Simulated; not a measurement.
# SiNH8OF: results and run times by method

SiNH8OF has 12 atoms, and is taken here as neutral and with spin multiplicity 1. A run at the CCSD(T)/def2-TZVPP level (247 basis functions) needed 4.3 min, on 4 threads of an AMD EPYC. Every run below took under five minutes.

Neighbour distances include: Si–O 1.70 Å, Si–N 2.26 Å, Si–H 1.49 to 1.51 Å, F–H 0.96 Å. No bond of normal length joins SiNH7O and HF, which come within 1.56 Å. The geometry need not be a minimum. Single points, computed with an electronic-structure code. Each one ran with 4 threads of an AMD EPYC.

| Method | Basis | Energy (hartree) | Correlation energy (hartree) | HOMO–LUMO gap (eV) | Wall time | Notes |
| --- | --- | --- | --- | --- | --- | --- |
| LDA | def2-TZVPP (247 functions) | −521.44661 | – | – | 4.1 s |  |
| PBE-D4 | def2-TZVPP (247 functions) | −523.89422 | – | – | 5.5 s |  |
| B97M-V | def2-TZVPP (247 functions) | −524.14687 | – | – | 13 s |  |
| r²SCAN-D4 | def2-TZVPP (247 functions) | −524.15626 | – | – | 8.6 s |  |
| HF | STO-3G (32 functions) | −515.80548 | – | – | 0.41 s |  |
| B3LYP-D4 | def2-TZVPP (247 functions) | −524.33798 | – | – | 7.5 s |  |
| PBE0-D4 | def2-TZVPP (247 functions) | −523.93060 | – | 8.01 | 7.5 s |  |
| ωB97M-V | def2-TZVPP (247 functions) | −524.18189 | – | – | 16 s |  |
| PBE-QIDH | def2-TZVPP (247 functions) | −523.81857 | – | – | 13 s | 8 frozen orbitals |
| MP2 | def2-QZVPP (481 functions) | −523.49644 | −0.97457 | – | 45 s | 8 frozen orbitals |
| RPA@PBE | def2-TZVPP (247 functions) | −523.90274 | −1.45483 | – | 13 s | 8 frozen orbitals |
| CCSD(T) | def2-TZVPP (247 functions) | −523.46768 | −0.96612 | – | 4.3 min | 8 frozen orbitals |

At the same numerical settings on the same kind of machine, PBE-QIDH/def2-TZVPP took about 2.3 times as long as PBE-D4/def2-TZVPP, RPA@PBE/def2-TZVPP about 2.4 times and CCSD(T)/def2-TZVPP about 47 times. No ratio to PBE-D4/def2-TZVPP is drawn for MP2/def2-QZVPP, since the runs differ in settings.

The CCSD(T)/def2-TZVPP run was launched with `dft run in.yaml --threads 4 --pin off --events-out ev --progress --plain --max-ram 9574MiB`.

Each time is the wall time of a single run on a host shared with other jobs, which makes it rough. The times of the program are those of a development build of December 2026. Unless noted, its times include a search for a lower state from other starts. Results belong to these settings; their convergence is not shown here.
